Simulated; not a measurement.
# What LDA and CCSD(T) cost for CH3FSeSi

CH3FSeSi (SMILES FC1[SiH2][Se]1) has 7 atoms, and is taken here as neutral and with spin multiplicity 1. A run at the CCSD(T)/def2-TZVPP level (194 basis functions) finished in 81 s, on 2 threads of an AMD EPYC 7B13 (Zen 3). Every run below took under five minutes.

Neighbour distances include: Si–Se 2.23 Å, C–Se 2.01 Å, Si–C 1.86 Å, C–F 1.36 Å. Single points, computed with an electronic-structure code. Hardware for each run: 2 threads of an AMD EPYC 7B13 (Zen 3).

| Method | Basis | Energy (hartree) | Correlation energy (hartree) | HOMO–LUMO gap (eV) | Dipole (D) | Wall time | Notes |
| --- | --- | --- | --- | --- | --- | --- | --- |
| LDA | def2-TZVPP (194 functions) | −2825.27516 | – | 4.23 | – | 1.3 s |  |
| revPBE-D4 | def2-TZVPP (194 functions) | −2830.56824 | – | 4.35 | – | 2.1 s |  |
| B97M-V | def2-TZVPP (194 functions) | −2830.30349 | – | 4.86 | – | 8.5 s |  |
| r²SCAN-D4 | def2-TZVPP (194 functions) | −2830.75300 | – | 4.80 | 1.90 | 4.6 s | also forces |
| CAM-B3LYP-D4 | def2-TZVPP (194 functions) | −2830.93756 | – | 8.49 | – | 3.7 s |  |
| HSE06-D4 | def2-TZVPP (194 functions) | −2830.29995 | – | 5.48 | – | 3.6 s |  |
| PBE0-D4 | def2-TZVPP (194 functions) | −2830.30982 | – | 6.24 | – | 3.2 s |  |
| PBE-QIDH | def2-TZVPP (194 functions) | −2829.88134 | – | – | – | 6.0 s | 16 frozen orbitals |
| MP2 | def2-QZVPP (363 functions) | −2829.08681 | −1.15064 | – | – | 19 s | 16 frozen orbitals |
| RPA@PBE | def2-TZVPP (194 functions) | −2829.07970 | −1.26640 | – | – | 4.4 s | 16 frozen orbitals |
| CCSD(T) | def2-TZVPP (194 functions) | −2828.73254 | −0.85856 | – | – | 81 s | 16 frozen orbitals |

At the same numerical settings on the same kind of machine, PBE-QIDH/def2-TZVPP took about 4.6 times as long as LDA/def2-TZVPP, RPA@PBE/def2-TZVPP about 3.4 times and CCSD(T)/def2-TZVPP about 61 times. No ratio to LDA/def2-TZVPP is drawn for r²SCAN-D4/def2-TZVPP or MP2/def2-QZVPP, since the runs differ in settings.

The CCSD(T)/def2-TZVPP run was launched with `dft run in.yaml --threads 2 --pin off --events-out ev --progress --plain --max-ram 4352MiB`.

Times are wall-clock times, each measured once on a shared host, where other jobs can slow it. The times of the program are those of a development build of December 2026. Unless noted, its times include a search for a lower state from other starts. The results hold for the settings shown, and need not be converged.
